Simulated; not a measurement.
# What PBE and r²SCAN cost for Zr2Ag

The system is a crystal of composition Zr2Ag. A relaxation of cell and atoms at the r²SCAN level (3 atoms, 6×6×4 k mesh) took 43 s, on 1 thread of a virtual AMD Turin (Zen 5).

Starting cell: 3 atoms, space group P6/mmm, edges of 4.032, 4.032 and 4.354 Å, angles of 90°, 90° and 120°, 20.44 Å³ per atom. Relaxations of cell and atoms, run with an electronic-structure code. Settings: a 6×6×4 k mesh; no spin polarisation.

| Method | Basis | Relaxed volume (Å³/atom) | Gap (eV) | Wall time | Hardware |
| --- | --- | --- | --- | --- | --- |
| PBE | PAW, 420 eV | 20.61 | none | 27 s | 1 thread, Arm Neoverse V2 |
| r²SCAN | PAW, 500 eV | 20.23 | none | 43 s | 1 thread, virtual AMD Turin (Zen 5) |

No ratio is drawn from the two times, since the runs differ in hardware and settings.

The r²SCAN run was launched with `dft run input.yaml --threads 1 --pin off --max-ram 3072MiB --backend cpu --events-out ev --progress --plain --runs-dir out`.

Each time is the wall time of a single run on a host shared with other jobs, which makes it rough. The times of the program are those of a development build of December 2026. Results belong to these settings; their convergence is not shown here.
